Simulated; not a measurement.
# C10H12CuF6O6: results and run times by method

C10H12CuF6O6 has 35 atoms, and is taken here as neutral and with spin multiplicity 4, which need not be its ground state. A run at the B2GP-PLYP/def2-SVP level (399 basis functions) took 2.0 min, on one NVIDIA H100 GPU and 2 threads of an AMD EPYC 7R13 (Zen 3). Every run below took under five minutes.

Neighbour distances include: Cu–O 1.97 to 2.21 Å, C–F 1.35 Å, C–O 1.27 to 1.28 Å, C–C 1.40 to 1.55 Å. No bond of normal length joins C10H10CuF6O5 and H2O, which come within 1.60 Å. Single points, computed with an electronic-structure code. Settings: unrestricted. Each one ran with one NVIDIA H100 GPU and 2 threads of an AMD EPYC 7R13 (Zen 3).

| Method | Basis | Energy (hartree) | Wall time | Notes |
| --- | --- | --- | --- | --- |
| LC-ωPBE | STO-3G (140 functions) | −3039.57030 | 12 s | no search from other starts |
| B2GP-PLYP | def2-SVP (399 functions) | −3075.86751 | 2.0 min | 27 frozen orbitals |

No cost ratio is given, since the runs differ in settings.

The B2GP-PLYP/def2-SVP run was launched with `dft run in.yaml --threads 2 --pin off --events-out ev --progress --plain --max-ram 32768MiB --backend cuda --devices 0, --max-vram 18GiB`.

Times are wall-clock times, each measured once on a shared host, where other jobs can slow it. Other jobs may have used the GPU too. The program was a development build of December 2026, and later builds may differ in speed. Unless noted, its times include a search for a lower state from other starts. Results belong to these settings; their convergence is not shown here.
